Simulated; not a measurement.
# How long does B2GP-PLYP take for C2H4BNS2?

C2H4BNS2 has 10 atoms, and is taken here with a charge of −1 and with spin multiplicity 2. A run at the B2GP-PLYP/cc-pVTZ-DK level (244 basis functions) needed 51 s, on 4 threads of an Arm Neoverse V1. Every run below took under a minute.

Neighbour distances include: C–S 1.71 to 1.81 Å, B–S 1.89 Å, C–N 1.30 Å, B–N 1.44 Å. Single points, computed with an electronic-structure code. Each one ran with 4 threads of an Arm Neoverse V1.

| Method | Basis | Energy (hartree) | Wall time | Notes |
| --- | --- | --- | --- | --- |
| BLYP-D4 | 6-31G* (100 functions) | −954.50625 | 2.8 s | restricted open-shell |
| PBE-D3(BJ)-ATM | STO-3G (42 functions) | −943.12510 | 0.95 s | unrestricted; also forces |
| B2GP-PLYP | cc-pVTZ-DK (244 functions) | −956.42022 | 51 s | 14 frozen orbitals; unrestricted; also forces |

No ratio to PBE-D3(BJ)-ATM/STO-3G is drawn for B2GP-PLYP/cc-pVTZ-DK, since the runs differ in settings.

The B2GP-PLYP/cc-pVTZ-DK run was launched with `dft run in.yaml --threads 4 --pin off --events-out ev --progress --plain --max-ram 10444MiB`.

Times are wall-clock times, each measured once on a host shared with other jobs, which makes it rough. The times of the program are those of a development build of December 2026. Unless noted, its times include a search for a lower state from other starts. Results belong to these settings; their convergence is not shown here.
